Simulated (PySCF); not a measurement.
# C5H5Dy at 2 levels of theory: results, times and hardware

C5H5Dy has 11 atoms, and is taken here with a charge of +1 and with spin multiplicity 1. A run at the M06-L level (126 basis functions) finished in 25 s in PySCF, on 2 threads of an Intel Xeon Platinum 8259CL (Cascade Lake), building on an earlier run. Every run below took under a minute.

Neighbour distances: Dy–C 2.67 Å, C–C 1.42 Å, C–H 1.09 Å. Single points with forces, run with PySCF 2.14.0. Settings: Dy lcecp-0-SVP with ECP56, C def2-SVP, H def2-SVP (126 functions); density fitting; 10 f electrons in the core, outside the multiplicity; started from an earlier run. Each run used 2 threads of an Intel Xeon Platinum 8259CL (Cascade Lake).

| Method | Energy (hartree) | HOMO–LUMO gap (eV) | Wall time |
| --- | --- | --- | --- |
| M06-L | −224.13244 | 3.67 | 25 s |
| HF | −222.49061 | 8.19 | 7.0 s |

No cost ratio is given, because of a start from an earlier run.

The M06-L run was launched with `OMP_NUM_THREADS=2 python run.py`.

Times are wall-clock times, each measured once on a shared host, where other jobs can slow it. The results hold for the settings shown, and need not be converged.
